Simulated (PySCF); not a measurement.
# How long does PBE0 take for C6H2F4N?

C6H2F4N (SMILES N#C[C-](F)C=CC(F)=C(F)F) has 13 atoms, and is taken here with a charge of −1 and with spin multiplicity 1. An NMR calculation at the PBE0/def2-SVPD level (248 basis functions) finished in 38 s in PySCF, on 1 thread of an Arm Neoverse V2. Every run below took under a minute.

Neighbour distances: C–F 1.36 to 1.39 Å, C–N 1.16 Å, C–C 1.35 to 1.41 Å, C–H 1.08 Å. NMR calculations, computed with PySCF 2.14.0 (with in-house routines). Settings: density fitting. Hardware for each run: 1 thread of an Arm Neoverse V2.
- KT3 (IGLO-II, 254 functions): 41 s; mean C shielding 69.9 ppm, mean H shielding 27.37 ppm, HOMO–LUMO gap 2.68 eV
- PBE0 (def2-SVPD, 248 functions): 38 s; mean C shielding 74.7 ppm, mean H shielding 26.55 ppm, HOMO–LUMO gap 4.23 eV

No ratio is drawn from the two times, since the runs differ in settings.

Each time is the wall time of a single run on a host shared with other jobs, which makes it rough. The results hold for the settings shown, and need not be converged.
